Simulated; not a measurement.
# How long does r²SCAN take for C6H8B2?

C6H8B2 (SMILES BC1=CBC=C1C=C) has 16 atoms, and is taken here as neutral and with spin multiplicity 1. A run at the r²SCAN-D4/def2-SVP level (152 basis functions) took 6.9 s, on 2 threads of an Intel Xeon at 2.5 GHz (Skylake/Cascade Lake). Every run below took under ten seconds.

Neighbour distances: C–C 1.33 to 1.52 Å, B–C 1.54 to 1.57 Å, C–H 1.08 Å, B–H 1.17 Å. Single points, computed with an electronic-structure code. Each one ran with 2 threads of an Intel Xeon at 2.5 GHz (Skylake/Cascade Lake).

| Method | Basis | Energy (hartree) | HOMO–LUMO gap (eV) | Wall time | Notes |
| --- | --- | --- | --- | --- | --- |
| r²SCAN-D4 | def2-SVP (152 functions) | −282.65525 | 1.77 | 6.9 s | no search from other starts |
| HF | STO-3G (48 functions) | −277.70407 | – | 1.1 s |  |

No cost ratio is given, since the runs differ in settings.

The r²SCAN-D4/def2-SVP run was launched with `dft run input.yaml --threads 2 --pin off --max-ram 5220MiB --events-out events.jsonl --progress --plain --runs-dir runs`.

Each time is the wall time of a single run on a host shared with other jobs, which makes it rough. The program was a development build of December 2026, and later builds may differ in speed. Unless noted, its times include a search for a lower state from other starts. Results belong to these settings; their convergence is not shown here.
